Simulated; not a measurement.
# Timings for Ag2O3: PBE, HSE06 and more

The system is a crystal of composition Ag2O3. A run at the HSE06 level (10 atoms, 6×6×6 k mesh) needed 2.9 min, on 8 threads of an Arm Neoverse V1.

Cell: 10 atoms, space group Fdd2, edges of 6.674, 5.538 and 8.268 Å, angles of 53.5°, 41.8° and 84.7°, 12.39 Å³ per atom. Single points with forces and stress, computed with an electronic-structure code. Settings: no spin polarisation.
- PBEsol (plane waves to 420 eV with PAW (an earlier set); 8×8×8 mesh): 43 s on 4 threads of an Intel Xeon at 2.6 GHz (Ice Lake); gap 0.45 eV, pressure 0.0 GPa, largest force 0.001 eV/Å
- r²SCAN (plane waves to 500 eV with PAW (an earlier set); 10×10×10 mesh): 41 s on 4 threads of an Intel Xeon Platinum 8559C (Emerald Rapids); gap 0.76 eV, pressure 1.6 GPa, largest force 0.085 eV/Å
- HSE06 (plane waves to 420 eV with PAW (an earlier set); 6×6×6 mesh): 2.9 min on 8 threads of an Arm Neoverse V1; gap 1.89 eV, pressure −1.0 GPa, largest force 0.512 eV/Å

No ratio to PBEsol is drawn for r²SCAN or HSE06, since the runs differ in hardware and settings.

Starting cell: 10 atoms, space group Fdd2, edges of 6.703, 5.560 and 8.309 Å, angles of 53.5°, 41.8° and 84.8°, 12.48 Å³ per atom. Relaxations of cell and atoms, computed with an electronic-structure code. Settings: no spin polarisation.
- PBE (plane waves to 420 eV with PAW (an earlier set); 10×10×10 mesh): 11 min on 4 threads of an Arm Neoverse V1; relaxed volume 13.25 Å³/atom, gap 0.40 eV
- r²SCAN (plane waves to 500 eV with PAW (an earlier set); 8×8×8 mesh): 2.8 min on 4 threads of an Intel Xeon Platinum 8488C (Sapphire Rapids); relaxed volume 12.52 Å³/atom, gap 0.72 eV

No ratio is drawn from the two times, since the runs differ in hardware and settings.

The HSE06 run was launched with `dft run input.yaml --threads 8 --pin off --max-ram 22528MiB --backend cpu --events-out ev --progress --plain --runs-dir out`.

Each time is the wall time of a single run on a host shared with other jobs, which makes it rough. The times of the program are those of a development build of December 2026. Gaps are read on the k mesh, which can miss the band edges. The results hold for the settings shown, and need not be converged.
